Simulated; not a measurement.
# The cost of calculations on C2H4Br2

C2H4Br2 has 8 atoms, and is taken here with a charge of −1 and with spin multiplicity 2. A run at the PBE0/def2-TZVPD level (224 basis functions) needed 6.0 s, on 2 threads of an Intel Xeon 6975P-C (Granite Rapids).

Neighbour distances: C–Br 2.00 Å, C–C 1.52 Å, C–H 1.10 Å. Single point, computed with an electronic-structure code. Settings: def2-TZVPD (224 functions); unrestricted; no search from other starts. PBE0 took 6.0 s on 2 threads of an Intel Xeon 6975P-C (Granite Rapids). Result: energy −5226.26443 hartree.

Another geometry was used too. Neighbour distances: C–Br 1.95 Å, C–C 1.50 Å, C–H 1.09 Å. Single point with forces, computed with an electronic-structure code. Settings: def2-TZVPP (214 functions); unrestricted; no search from other starts. revPBE-D3(BJ) took 2.6 s on 4 threads of an Arm Neoverse V2. Result: energy −5226.48215 hartree.

The PBE0/def2-TZVPD run was launched with `dft run input.yaml --threads 2 --pin off --max-ram 4350MiB --events-out events.jsonl --progress --plain --runs-dir runs`.

Each time is the wall time of a single run on a host shared with other jobs, which makes it rough. The times of the program are those of a development build of December 2026. Results belong to these settings; their convergence is not shown here.
